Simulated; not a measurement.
# What PBEsol and HSE06 cost for Si19N23

The system is a supercell of composition Si19N23 with a charge of +3 per cell. A run at the HSE06 level (42 atoms, 1×1×1 shifted k mesh) finished in 34 s, on 7 threads of an Arm Neoverse V2.

Cell: 42 atoms, edges of 7.625, 7.625 and 8.731 Å, angles of 90°, 90° and 120°, 10.47 Å³ per atom. Single point with forces, populations and analysis of states, computed with an electronic-structure code. Settings: plane waves to 420 eV with PAW; a 1×1×1 shifted k mesh; no spin polarisation; symmetry off. HSE06 took 34 s on 7 threads of an Arm Neoverse V2. Result: gap 3.06 eV, largest force 0.305 eV/Å.

Starting cell: 42 atoms, edges of 7.625, 7.625 and 8.731 Å, angles of 90°, 90° and 120°, 10.47 Å³ per atom. Its atoms' positions may differ from those above. Relaxation of the atoms, run with an electronic-structure code. Further output: populations. Settings: plane waves to 420 eV with PAW; a 1×1×1 shifted k mesh; no spin polarisation; symmetry off. PBEsol took 32 s on 7 threads of an Arm Neoverse V2. Result: gap 1.89 eV.

The HSE06 run was launched with `dft run in.yaml --threads 7 --pin off --max-ram 13300MiB --runs-dir r --events-out ev --progress --plain`.

Each time is the wall time of a single run on a shared host, where other jobs can slow it. The times of the program are those of a development build of December 2026. Gaps lie between the cell's highest filled and lowest empty level on the k mesh. The 1×1×1 mesh is coarse, and a denser one would cost more. Results belong to these settings; their convergence is not shown here.
